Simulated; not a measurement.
How long does CCSD(T) take for C2H7B2F?

C2H7B2F has 12 atoms, and is taken here as neutral and with spin multiplicity 1. A run at the CCSD(T)/def2-TZVPP level (253 basis functions) needed 2.3 min, on 4 threads of an Arm Neoverse V1. Every run below took under five minutes.

Neighbour distances include: C–F 1.38 Å, C–C 1.54 Å, B–C 1.51 to 1.91 Å, C–H 1.08 to 1.14 Å. Single points, computed with an electronic-structure code. Each one ran with 4 threads of an Arm Neoverse V1.

Method     Basis                       Energy (hartree)  Correlation energy (hartree)  HOMO–LUMO gap (eV)  Dipole (D)  Wall time  Notes
PBE-D4     def2-TZVPP (253 functions)  −229.70633        –                             4.69                2.57        2.5 s      also forces
r²SCAN-D4  def2-TZVPP (253 functions)  −229.87104        –                             5.32                2.57        4.3 s      also forces
B3LYP-D4   def2-TZVPP (253 functions)  −230.02665        –                             6.58                2.54        4.2 s      also forces
PBE0-D4    def2-TZVPP (253 functions)  −229.73510        –                             7.03                –           2.5 s
ωB97X-V    def2-TZVPP (253 functions)  −229.93258        –                             11.52               –           6.5 s
B2PLYP     def2-TZVPP (253 functions)  −229.80997        –                             –                   –           4.8 s      5 frozen orbitals
MP2        def2-QZVPP (495 functions)  −229.52067        −0.86641                      –                   –           24 s       5 frozen orbitals
CCSD(T)    def2-TZVPP (253 functions)  −229.52759        −0.88388                      –                   –           2.3 min    5 frozen orbitals

On like hardware and at like settings, r²SCAN-D4/def2-TZVPP took about 1.8 times as long as PBE-D4/def2-TZVPP, and B3LYP-D4/def2-TZVPP about 1.7 times. No ratio to PBE-D4/def2-TZVPP is drawn for the other higher levels, since the runs differ in settings.

The CCSD(T)/def2-TZVPP run was launched with:
    dft run in.yaml --threads 4 --pin off --events-out ev --progress --plain --max-ram 10444MiB

Each time is the wall time of a single run on a shared host, where other jobs can slow it. The program was a development build of December 2026, and later builds may differ in speed. Unless noted, its times include a search for a lower state from other starts. Results belong to these settings; their convergence is not shown here.
